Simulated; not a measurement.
# Timings for Ga4Sb3N: PBE, HSE06 and more

The system is a crystal of composition Ga4Sb3N. A run at the HSE06 level (8 atoms, 4×2×4 k mesh) finished in 4.0 min, on 4 threads of an Arm Neoverse V1.

Cell: 8 atoms, space group Pmm2, edges of 4.053, 8.254 and 5.625 Å, angles of 90°, 23.52 Å³ per atom. Single points with forces, stress and bands on a path, computed with an electronic-structure code. Settings: no spin polarisation. Each one ran with 4 threads of an Arm Neoverse V1.
- PBE (plane waves to 420 eV with PAW; 6×4×4 mesh; also fields on a grid): 35 s; no gap, pressure 2.3 GPa, largest force 0.195 eV/Å
- r²SCAN (plane waves to 500 eV with PAW; 6×4×4 mesh): 27 s; no gap, pressure 0.0 GPa, largest force 0.002 eV/Å
- HSE06 (plane waves to 420 eV with PAW; 4×2×4 mesh): 4.0 min; no gap, pressure 0.1 GPa, largest force 0.082 eV/Å

No ratio to PBE is drawn for r²SCAN or HSE06, since the runs differ in settings.

Starting cell: 8 atoms, space group Pmm2, edges of 4.090, 8.349 and 5.712 Å, angles of 90°, 24.38 Å³ per atom. Relaxation of cell and atoms, run with an electronic-structure code. Further output: fields on a grid. Settings: plane waves to 500 eV with PAW; a 6×4×4 k mesh; no spin polarisation. r²SCAN took 2.6 min on 4 threads of an Arm Neoverse V1. Result: relaxed volume 23.52 Å³/atom, no gap.

The HSE06 run was launched with `dft run input.yaml --threads 4 --pin off --max-ram 6451MiB --backend cpu --events-out ev --progress --plain --runs-dir out`.

Each time is the wall time of a single run on a shared host, where other jobs can slow it. The times of the program are those of a development build of December 2026. Results belong to these settings; their convergence is not shown here.
